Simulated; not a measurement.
# The cost of calculations on C2Cl2F6Ge

C2Cl2F6Ge has 11 atoms, and is taken here with a charge of −1 and with spin multiplicity 2. A run at the CAM-B3LYP/cc-pVTZ level (351 basis functions) took 11 s, on one NVIDIA H100 GPU and 4 threads of an AMD EPYC 7R13 (Zen 3). Every run below took under a minute.

Neighbour distances: Ge–Cl 2.12 Å, Ge–C 2.01 Å, C–F 1.33 to 1.34 Å. Single points with forces, computed with an electronic-structure code. Each one ran with one NVIDIA H100 GPU and 4 threads of an AMD EPYC 7R13 (Zen 3).
- revPBE-D4 (def2-mTZVPP, 272 functions; unrestricted): 9.5 s; energy −3672.52900 hartree
- CAM-B3LYP (cc-pVTZ, 351 functions; restricted open-shell): 11 s; energy −3673.07261 hartree

No ratio is drawn from the two times, since the runs differ in settings.

The CAM-B3LYP/cc-pVTZ run was launched with `dft run in.yaml --threads 4 --pin off --events-out ev --progress --plain --max-ram 46080MiB --backend cuda --devices 0, --max-vram 37GiB`.

Times are wall-clock times, each measured once on a host shared with other jobs, which makes it rough. Other jobs may have used the GPU too. The program was a development build of December 2026, and later builds may differ in speed. Unless noted, its times include a search for a lower state from other starts. Results belong to these settings; their convergence is not shown here.
